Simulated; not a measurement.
# What PBEsol and HSE06 cost for Li31ScF32

The system is a supercell of composition Li31ScF32 with a charge of +2 per cell. A run at the HSE06 level (64 atoms, 1×1×1 shifted k mesh) took 79 s, on 7 threads of an Arm Neoverse V2.

Cell: 64 atoms, edges of 8.015 Å, angles of 90°, 8.05 Å³ per atom. Single point with forces, populations and analysis of states, run with an electronic-structure code. Settings: plane waves to 420 eV with PAW; a 1×1×1 shifted k mesh; no spin polarisation; symmetry off. HSE06 took 79 s on 7 threads of an Arm Neoverse V2. Result: gap 8.68 eV, largest force 0.052 eV/Å.

Starting cell: 64 atoms, edges of 8.015 Å, angles of 90°, 8.05 Å³ per atom. Its atoms' positions may differ from those above. Relaxation of the atoms, computed with an electronic-structure code. Further output: populations. Settings: plane waves to 420 eV with PAW; a 1×1×1 shifted k mesh; no spin polarisation; symmetry off. PBEsol took 15 s on 7 threads of an Arm Neoverse V2. Result: gap 6.19 eV.

The HSE06 run was launched with `dft run in.yaml --threads 7 --pin off --max-ram 13300MiB --runs-dir r --events-out ev --progress --plain`.

Times are wall-clock times, each measured once on a shared host, where other jobs can slow it. The program was a development build of December 2026, and later builds may differ in speed. Gaps lie between the cell's highest filled and lowest empty level on the k mesh. The 1×1×1 mesh is coarse, and a denser one would cost more. Results belong to these settings; their convergence is not shown here.
